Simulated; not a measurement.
# CH6Al2BF: results and run times by method

CH6Al2BF has 11 atoms, and is taken here as neutral and with spin multiplicity 1. A run at the CCSD(T)/def2-SVP level (108 basis functions) took 5.7 s, on 2 threads of an Arm Neoverse V2. Every run below took under ten seconds.

Neighbour distances include: Al–Al 2.61 Å, Al–F 1.67 Å, Al–C 1.95 to 2.08 Å, Al–B 2.20 Å. Single points, run with an electronic-structure code. Each run used 2 threads of an Arm Neoverse V2.
- MP2 (def2-TZVPP, 261 functions; 13 frozen orbitals): 4.8 s; energy −650.16827 hartree, correlation energy −0.70113 hartree
- CCSD(T) (def2-SVP, 108 functions; 13 frozen orbitals): 5.7 s; energy −649.72027 hartree, correlation energy −0.62209 hartree

No cost ratio is given, since the runs differ in settings.

The CCSD(T)/def2-SVP run was launched with `dft run input.yaml --threads 2 --pin off --max-ram 4350MiB --events-out events.jsonl --progress --plain --runs-dir runs`.

Each time is the wall time of a single run on a shared host, where other jobs can slow it. The times of the program are those of a development build of December 2026. Unless noted, its times include a search for a lower state from other starts. Results belong to these settings; their convergence is not shown here.
